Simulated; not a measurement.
How long does CCSD(T) take for C3H4Ga?

C3H4Ga (SMILES [CH]1[CH]2[CH2][Ga]12) has 8 atoms, and is taken here as neutral and with spin multiplicity 2. A run at the CCSD(T)/def2-SVP level (94 basis functions) needed 39 s, on 2 threads of an Intel Xeon at 2.5 GHz (Skylake/Cascade Lake). Every run below took under a minute.

Neighbour distances: Ga–C 2.03 to 2.41 Å, C–C 1.35 to 1.51 Å, C–H 1.09 to 1.11 Å. Single points, run with an electronic-structure code. Settings: unrestricted. Hardware for each run: 2 threads of an Intel Xeon at 2.5 GHz (Skylake/Cascade Lake).

Method   Basis                       Energy (hartree)  Correlation energy (hartree)  Wall time  Notes
MP2      def2-TZVPP (197 functions)  −2039.82418       −0.68588                      31 s       12 frozen orbitals
CCSD(T)  def2-SVP (94 functions)     −2039.40083       −0.64013                      39 s       12 frozen orbitals

No ratio is drawn from the two times, since the runs differ in settings.

Another geometry was used too. Neighbour distances: Ga–C 2.13 to 2.47 Å, C–C 1.33 to 1.49 Å, C–H 1.09 Å. Single point, run with an electronic-structure code. Settings: def2-SVP (94 functions); unrestricted; no search from other starts. r²SCAN-D4 took 5.7 s on 2 threads of an Intel Xeon at 2.5 GHz (Skylake/Cascade Lake). Result: energy −2041.07300 hartree.

The CCSD(T)/def2-SVP run was launched with:
    dft run input.yaml --threads 2 --pin off --max-ram 4350MiB --events-out events.jsonl --progress --plain --runs-dir runs

Times are wall-clock times, each measured once on a host shared with other jobs, which makes it rough. The times of the program are those of a development build of December 2026. Unless noted, its times include a search for a lower state from other starts. Results belong to these settings; their convergence is not shown here.
